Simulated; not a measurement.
# What PBE and CCSD(T) cost for CH2MgOSi

CH2MgOSi has 6 atoms, and is taken here as neutral and with spin multiplicity 1. A run at the CCSD(T)/def2-TZVPP level (164 basis functions) needed 39 s, on 2 threads of an Arm Neoverse V2. Every run below took under a minute.

Neighbour distances include: Mg–O 1.80 Å, Si–C 1.69 Å, C–O 1.29 Å, Si–H 1.75 Å. Single points, computed with an electronic-structure code. Settings: def2-TZVPP (164 functions). Each run used 2 threads of an Arm Neoverse V2.

| Method | Energy (hartree) | Correlation energy (hartree) | HOMO–LUMO gap (eV) | Wall time | Notes |
| --- | --- | --- | --- | --- | --- |
| PBE-D4 | −603.69199 | – | – | 1.6 s |  |
| r²SCAN-D4 | −603.97224 | – | – | 3.3 s |  |
| B3LYP-D4 | −604.13629 | – | – | 2.2 s |  |
| PBE0-D4 | −603.72987 | – | 3.98 | 2.0 s |  |
| ωB97M-V | −604.01915 | – | – | 9.0 s |  |
| CCSD(T) | −603.16272 | −0.75560 | – | 39 s | 8 frozen orbitals |

On like hardware and at like settings, r²SCAN-D4 took about 2.0 times as long as PBE-D4, ωB97M-V about 5.6 times and CCSD(T) about 24 times.

The CCSD(T) run was launched with `dft run in.yaml --threads 2 --pin off --events-out ev --progress --plain --max-ram 4352MiB`.

Times are wall-clock times, each measured once on a host shared with other jobs, which makes it rough. The times of the program are those of a development build of December 2026. Unless noted, its times include a search for a lower state from other starts. Results belong to these settings; their convergence is not shown here.
